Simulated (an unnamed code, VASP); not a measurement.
# MoPt2 at 4 levels of theory: results, times and hardware

The system is a crystal of composition MoPt2.

Starting cell: 3 atoms, space group Immm, edges of 4.763 Å, angles of 146.5°, 131.5° and 60.3°, 14.77 Å³ per atom. Relaxations of cell and atoms, computed with the unnamed code. Settings: no spin polarisation.

| Method | Basis | k mesh | Relaxed volume (Å³/atom) | Gap (eV) | Wall time | Hardware | Notes |
| --- | --- | --- | --- | --- | --- | --- | --- |
| PBE | PAW, 420 eV | 16×16×16 | 15.39 | none | 4.4 min | 1 thread, Intel Xeon 6975P-C (Granite Rapids) | also fields on a grid |
| PBEsol | PAW, 420 eV | 12×12×12 | 14.87 | none | 74 s | 2 threads, AMD EPYC 7R43 (Zen 3) | also fields on a grid |
| r²SCAN | PAW, 500 eV | 8×8×8 | 15.12 | none | 1.7 min | 1 thread, Arm Neoverse V1 |  |

No ratio to PBE is drawn for r²SCAN, since the runs differ in hardware and settings.

Another cell: 3 atoms, space group Immm, edges of 3.954, 2.775 and 4.810 Å, angles of 73.2°, 114.3° and 90°, 15.21 Å³ per atom. Single point with forces, stress and fields on a grid, computed with VASP 6.6.1. Settings: plane waves to 400 eV with PAW (Mo_sv, Pt); a 3×4×3 k mesh; no spin polarisation; symmetry off; PBE0 with 1 MPI rank on an AMD EPYC 7R13 (Zen 3). Result: no gap, pressure 2.1 GPa, largest force 4.339 eV/Å.

The forces show that the atoms are well away from equilibrium.

Each step of the PBE0 run was launched with `mpirun -np 1 vasp_std > vasp.out`.

Times are wall-clock times, each measured once on a shared host, where other jobs can slow it. The times of the unnamed code are those of a development build of December 2026. The 3×4×3 mesh is coarse. Results belong to these settings; their convergence is not shown here.
